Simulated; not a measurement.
C3H3FO2Sn at 11 levels of theory: results, times and hardware

C3H3FO2Sn (SMILES [F][Sn-]1[O]C=CC=[O+]1) has 10 atoms, and is taken here as neutral and with spin multiplicity 1. A run at the CCSD(T)/def2-TZVPP level (278 basis functions) needed 12 min, on 4 threads of an Arm Neoverse V1.

Neighbour distances include: Sn–F 1.95 Å, Sn–O 2.16 Å, C–O 1.26 Å, C–C 1.39 Å. Single points, computed with an electronic-structure code. Settings: def2-TZVPP (278 functions); core potential.

Method      Energy (hartree)  Correlation energy (hartree)  HOMO–LUMO gap (eV)  Dipole (D)  Wall time  Hardware                    Notes
BLYP-D4     −580.87511        –                             3.42                –           2.6 s      4 threads, Arm Neoverse V2
revPBE-D4   −580.92697        –                             3.44                –           2.6 s      4 threads, Arm Neoverse V2
B97M-V      −580.88612        –                             3.83                –           12 s       4 threads, Arm Neoverse V2
r²SCAN-D4   −580.86747        –                             3.77                2.98        6.0 s      4 threads, Arm Neoverse V2  also forces
HSE06-D4    −580.55888        –                             4.63                –           4.3 s      4 threads, Arm Neoverse V2
PBE0-D4     −580.57779        –                             5.40                –           3.9 s      4 threads, Arm Neoverse V2
r²SCAN0-D4  −580.77829        –                             5.65                –           7.0 s      4 threads, Arm Neoverse V2
B2PLYP      −580.50743        –                             –                   –           8.0 s      4 threads, Arm Neoverse V2  10 frozen orbitals
MP2         −579.58823        −1.48374                      –                   –           4.9 s      4 threads, Arm Neoverse V2  10 frozen orbitals
RPA@PBE     −580.23413        −2.23188                      –                   –           9.0 s      4 threads, Arm Neoverse V2  10 frozen orbitals
CCSD(T)     −579.65060        −1.54611                      –                   –           12 min     4 threads, Arm Neoverse V1  10 frozen orbitals

On like hardware and at like settings, B2PLYP took about 3.0 times as long as BLYP-D4, MP2 about 1.8 times and RPA@PBE about 3.4 times. No ratio to BLYP-D4 is drawn for r²SCAN-D4 or CCSD(T), since the runs differ in hardware or settings. MP2 gives 96 % of the correlation energy of CCSD(T).

The CCSD(T) run was launched with:
    dft run in.yaml --threads 4 --pin off --events-out ev --progress --plain --max-ram 11315MiB

Each time is the wall time of a single run on a host shared with other jobs, which makes it rough. The program was a development build of December 2026, and later builds may differ in speed. Unless noted, its times include a search for a lower state from other starts. The results hold for the settings shown, and need not be converged.
